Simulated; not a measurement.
# MgAl2O4 at 3 levels of theory: results, times and hardware

The system is a periodic cell of composition MgAl2O4. A run at the HSE06 level (56 atoms, 1×1×1 k mesh) finished in 13 s, on one NVIDIA H100 GPU and 2 threads of an AMD EPYC 7R13 (Zen 3). Every run below took under a minute.

Cell: 56 atoms, space group Fd-3m, edges of 8.106 Å, angles of 90°, 9.51 Å³ per atom. Single points with forces, populations and analysis of states, run with an electronic-structure code. Settings: a 1×1×1 k mesh; no spin polarisation. Each run used one NVIDIA H100 GPU and 2 threads of an AMD EPYC 7R13 (Zen 3).

| Method | Basis | Gap (eV) | Largest force (eV/Å) | Wall time | Notes |
| --- | --- | --- | --- | --- | --- |
| PBEsol | PAW, 420 eV | 5.21 | 0.019 | 3.2 s | also stress |
| r²SCAN | PAW, 500 eV | 6.13 | 0.080 | 6.3 s |  |
| HSE06 | PAW, 420 eV | 7.13 | 0.113 | 13 s | also fields on a grid |

No ratio to PBEsol is drawn for r²SCAN or HSE06, since the runs differ in settings. From PBEsol to HSE06 the gap goes from 5.21 to 7.13 eV.

The HSE06 run was launched with `dft run in.yaml --threads 2 --pin off --max-ram 20900MiB --runs-dir r --events-out ev --progress --plain --backend cuda --devices 0, --max-vram 18GiB`.

Times are wall-clock times, each measured once on a shared host, where other jobs can slow it. Other jobs may have used the GPU too. The program was a development build of December 2026, and later builds may differ in speed. Gaps are read on the k mesh, which can miss the band edges. The 1×1×1 mesh is coarse, and a denser one would cost more. The results hold for the settings shown, and need not be converged.
